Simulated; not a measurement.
# How long does B3LYP take for GaN3H8O?

GaN3H8O has 13 atoms, and is taken here as neutral and with spin multiplicity 1. A geometry optimisation at the B3LYP-D4/def2-SVP level (128 basis functions) finished in 39 s, on 4 threads of an Arm Neoverse V1. Every run below took under a minute.

Neighbour distances at the start: Ga–O 1.80 Å, Ga–N 1.83 Å, O–H 0.97 Å, N–H 1.02 to 1.04 Å. No bond of normal length joins GaN2H5O and NH3, which come within 2.21 Å. Geometry optimisation, run with an electronic-structure code. Settings: def2-SVP (128 functions). B3LYP-D4 took 39 s on 4 threads of an Arm Neoverse V1. Result: energy −2168.87035 hartree, dipole 3.17 D.

Neighbour distances at the start: Ga–O 1.79 Å, Ga–N 1.81 to 1.82 Å, O–H 0.94 Å, N–H 1.00 to 1.03 Å. No bond of normal length joins GaN2H5O and NH3, which come within 2.21 Å. Geometry optimisation, computed with an electronic-structure code. Settings: def2-SVP (128 functions). HF took 38 s on 2 threads of an AMD EPYC 7R43 (Zen 3). Result: energy −2165.77909 hartree, dipole 1.94 D.

The B3LYP-D4 run was launched with `dft run input.yaml --threads 4 --pin off --max-ram 5120MiB --backend cpu --events-out ev --progress --plain --runs-dir out`.

Each time is the wall time of a single run on a shared host, where other jobs can slow it. The program was a development build of December 2026, and later builds may differ in speed. Unless noted, its times include a search for a lower state from other starts. Results belong to these settings; their convergence is not shown here.
